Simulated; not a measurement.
# Timings for CH2AlBSb: HF and r²SCAN

CH2AlBSb (SMILES B=[C]1[AlH][Sb]1) has 6 atoms, and is taken here as neutral and with spin multiplicity 2. A run at the r²SCAN-D4/def2-SVP level (82 basis functions) needed 10 s, on 1 thread of an AMD EPYC (Zen 3). Every run below took under a minute.

Neighbour distances include: Al–Sb 2.54 Å, C–Sb 2.28 Å, Al–C 1.95 Å, B–C 1.37 Å. Single points, computed with an electronic-structure code. Settings: unrestricted. Each one ran with 1 thread of an AMD EPYC (Zen 3).

| Method | Basis | Energy (hartree) | Wall time | Notes |
| --- | --- | --- | --- | --- |
| r²SCAN-D4 | def2-SVP (82 functions) | −546.66174 | 10 s | no search from other starts; core potential |
| HF | STO-3G (48 functions) | −6553.20252 | 6.3 s |  |

No ratio is drawn from the two times, since the runs differ in settings. ⟨S²⟩ of the unrestricted determinant reaches 0.96, against 0.75 for a pure spin state.

The r²SCAN-D4/def2-SVP run was launched with `dft run input.yaml --threads 1 --pin off --max-ram 2610MiB --events-out events.jsonl --progress --plain --runs-dir runs`.

Times are wall-clock times, each measured once on a host shared with other jobs, which makes it rough. The times of the program are those of a development build of December 2026. Unless noted, its times include a search for a lower state from other starts. Results belong to these settings; their convergence is not shown here.
